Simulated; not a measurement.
C5H6O2 at 7 levels of theory: results, times and hardware

C5H6O2 has 13 atoms, and is taken here with a charge of +1 and with spin multiplicity 2. A run at the B2PLYP/def2-TZVPP level needed 26 s, on 4 threads of an Arm Neoverse N1.

Neighbour distances: C–O 1.27 to 1.46 Å, C–C 1.38 to 1.42 Å, C–H 1.08 to 1.09 Å. Single points, computed with an electronic-structure code. Settings: def2-TZVPP; unrestricted. Hardware for each run: 4 threads of an Arm Neoverse N1.

Method     Energy (hartree)  Wall time  Notes
LDA        −341.54952        4.5 s
PBE-D4     −344.00962        9.2 s
r²SCAN-D4  −344.22530        19 s
B3LYP-D4   −344.42340        15 s
PBE0-D4    −344.02260        15 s
ωB97M-V    −344.28121        43 s
B2PLYP     −344.13318        26 s       7 frozen orbitals

No ratio to PBE-D4 is drawn for the higher levels, because of searches for a lower state.

The B2PLYP run was launched with:
    dft run input.yaml --threads 4 --pin off --max-ram 10240MiB --backend cpu --events-out ev --progress --plain --runs-dir out

Each time is the wall time of a single run on a shared host, where other jobs can slow it. The times of the program are those of a development build of December 2026. Unless noted, its times include a search for a lower state from other starts. The results hold for the settings shown, and need not be converged.
